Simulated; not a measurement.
How long does r²SCAN take for C5H5BN2?

C5H5BN2 (SMILES Bc1ccnn1C#C) has 13 atoms, and is taken here as neutral and with spin multiplicity 1. A run at the r²SCAN-D4/def2-SVP level (137 basis functions) took 7.5 s, on 2 threads of an Intel Xeon at 2.5 GHz (Skylake/Cascade Lake). Every run below took under ten seconds.

Neighbour distances include: N–N 1.33 Å, C–N 1.32 to 1.38 Å, C–C 1.20 to 1.40 Å, B–C 1.52 Å. Single points, computed with an electronic-structure code. Each one ran with 2 threads of an Intel Xeon at 2.5 GHz (Skylake/Cascade Lake).

Method     Basis                     Energy (hartree)  HOMO–LUMO gap (eV)  Wall time  Notes
r²SCAN-D4  def2-SVP (137 functions)  −327.33321        3.50                7.5 s      no search from other starts
HF         STO-3G (45 functions)     −321.64434        –                   1.9 s

No ratio is drawn from the two times, since the runs differ in settings.

The r²SCAN-D4/def2-SVP run was launched with:
    dft run input.yaml --threads 2 --pin off --max-ram 5220MiB --events-out events.jsonl --progress --plain --runs-dir runs

Each time is the wall time of a single run on a shared host, where other jobs can slow it. The program was a development build of December 2026, and later builds may differ in speed. Unless noted, its times include a search for a lower state from other starts. Results belong to these settings; their convergence is not shown here.
